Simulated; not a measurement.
# VPd2 at 2 levels of theory: results, times and hardware

The system is a crystal of composition VPd2. A relaxation of cell and atoms at the r²SCAN level (3 atoms, 20×20×20 k mesh) finished in 4.1 min, on 4 threads of an Arm Neoverse V1.

Starting cell: 3 atoms, space group Immm, edges of 4.779 Å, angles of 146.7°, 133.1° and 58.7°, 14.47 Å³ per atom. Relaxations of cell and atoms, run with an electronic-structure code. Settings: a 20×20×20 k mesh; no spin polarisation. Each run used 4 threads of an Arm Neoverse V1.

| Method | Basis | Relaxed volume (Å³/atom) | Gap (eV) | Wall time |
| --- | --- | --- | --- | --- |
| PBE | PAW, 420 eV | 14.46 | none | 76 s |
| r²SCAN | PAW, 500 eV | 14.11 | none | 4.1 min |

No cost ratio is given, since the runs differ in settings.

The r²SCAN run was launched with `dft run input.yaml --threads 4 --pin off --max-ram 8192MiB --backend cpu --events-out ev --progress --plain --runs-dir out`.

Times are wall-clock times, each measured once on a host shared with other jobs, which makes it rough. The program was a development build of December 2026, and later builds may differ in speed. Results belong to these settings; their convergence is not shown here.
